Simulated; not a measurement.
# Si2H4F at 11 levels of theory: results, times and hardware

Si2H4F has 7 atoms, and is taken here as neutral and with spin multiplicity 2. A run at the CCSD(T)/def2-SVP level (70 basis functions) needed 11 s, on 1 thread of an Arm Neoverse N1.

Neighbour distances: Si–Si 2.33 Å, Si–F 1.63 Å, Si–H 1.49 to 1.50 Å. Single points, computed with an electronic-structure code. Settings: def2-SVP (70 functions); unrestricted. Hardware for each run: 1 thread of an Arm Neoverse N1.

| Method | Energy (hartree) | Correlation energy (hartree) | Wall time | Notes |
| --- | --- | --- | --- | --- |
| PBE | −680.55789 | – | 3.9 s |  |
| SVWN5 | −677.97291 | – | 1.9 s |  |
| r²SCAN | −680.86817 | – | 9.6 s |  |
| HF | −679.37744 | – | 1.3 s |  |
| B3LYP | −681.00517 | – | 5.1 s |  |
| PBE0-D4 | −680.62427 | – | 5.4 s |  |
| ωB97M-V | −680.87630 | – | 24 s |  |
| B2PLYP | −680.62703 | – | 5.4 s | 11 frozen orbitals |
| MP2 | −679.74417 | −0.36673 | 1.4 s | 11 frozen orbitals |
| RPA@PBE | −679.98756 | −0.64492 | 5.1 s | 11 frozen orbitals |
| CCSD(T) | −679.79294 | −0.41550 | 11 s | 11 frozen orbitals |

No ratio to PBE is drawn for the higher levels, because of different settings or searches for a lower state. MP2 gives 88 % of the correlation energy of CCSD(T).

The CCSD(T) run was launched with `dft run input.yaml --threads 1 --pin off --max-ram 3480MiB --events-out events.jsonl --progress --plain --runs-dir runs`.

Times are wall-clock times, each measured once on a host shared with other jobs, which makes it rough. The program was a development build of December 2026, and later builds may differ in speed. Unless noted, its times include a search for a lower state from other starts. The results hold for the settings shown, and need not be converged.
